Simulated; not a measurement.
# How long does HSE06 take for In31O48?

The system is a supercell of composition In31O48 with a charge of +1 per cell. A run at the HSE06 level (79 atoms, 1×1×1 shifted k mesh) needed 2.2 min, on one NVIDIA GB300 GPU and 8 threads of an Arm Neoverse V2. Every run below took under five minutes.

Cell: 79 atoms, edges of 10.161 Å, angles of 90°, 13.28 Å³ per atom. Single point with forces, populations and analysis of states, run with an electronic-structure code. Settings: plane waves to 420 eV with PAW; a 1×1×1 shifted k mesh; spin-polarised; symmetry off. HSE06 took 2.2 min on one NVIDIA GB300 GPU and 8 threads of an Arm Neoverse V2. Result: gap 0.74 eV, largest force 1.567 eV/Å, net moment 4.00 μB.

The forces show that the atoms are well away from equilibrium.

Starting cell: 79 atoms, edges of 10.161 Å, angles of 90°, 13.28 Å³ per atom. Its atoms' positions may differ from those above. Relaxation of the atoms, run with an electronic-structure code. Further output: populations. Settings: plane waves to 420 eV with PAW; a 1×1×1 shifted k mesh; spin-polarised; symmetry off. PBEsol took 16 s on one NVIDIA GB300 GPU and 8 threads of an Arm Neoverse V2. Result: no gap, net moment 4.00 μB.

The HSE06 run was launched with `dft run in.yaml --threads 8 --pin off --max-ram 118750MiB --runs-dir r --events-out ev --progress --plain --backend cuda --devices 0,`.

Times are wall-clock times, each measured once on a shared host, where other jobs can slow it. Other jobs may have used the GPU too. The program was a development build of December 2026, and later builds may differ in speed. With spin, its times can include a search for a lower state. Gaps lie between the cell's highest filled and lowest empty level on the k mesh. The 1×1×1 mesh is coarse, and a denser one would cost more. Results belong to these settings; their convergence is not shown here.
